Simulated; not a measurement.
# How long does HSE06 take for GaAl15O24?

The system is a supercell of composition GaAl15O24 with a charge of −1 per cell. A run at the HSE06 level (40 atoms, 1×1×1 shifted k mesh) finished in 54 s, on 8 threads of an AMD EPYC 7R43 (Zen 3), building on an earlier run. Every run below took under a minute.

Cell: 40 atoms, edges of 5.181, 10.361 and 10.361 Å, angles of 55.3°, 8.76 Å³ per atom. Single points with forces, computed with an electronic-structure code. Settings: a 1×1×1 shifted k mesh; spin-polarised; total moment held. Hardware for each run: 8 threads of an AMD EPYC 7R43 (Zen 3).
- PBE (plane waves to 550 eV with PAW (an earlier set)): 6.8 s; gap 0.49 eV, largest force 0.027 eV/Å, net moment 1.00 μB
- r²SCAN (plane waves to 500 eV with PAW (an earlier set)): 11 s; gap 0.91 eV, largest force 0.165 eV/Å, net moment 1.00 μB
- HSE06 (plane waves to 420 eV with PAW (an earlier set); started from an earlier run; also populations, field gradients and analysis of states): 54 s; gap 1.68 eV, largest force 0.225 eV/Å, net moment 1.00 μB

No ratio to PBE is drawn for r²SCAN or HSE06, since the runs differ in settings. At one k point in this cell, the results of HSE06 may be off.

The HSE06 run was launched with `dft run input.yaml --threads 8 --pin off --max-ram 18841MiB --backend cpu --events-out ev --progress --plain --runs-dir out`.

Each time is the wall time of a single run on a host shared with other jobs, which makes it rough. The times of the program are those of a development build of December 2026. With spin, its times can include a search for a lower state. Gaps lie between the cell's highest filled and lowest empty level on the k mesh. The 1×1×1 mesh is coarse, and a denser one would cost more. Results belong to these settings; their convergence is not shown here.
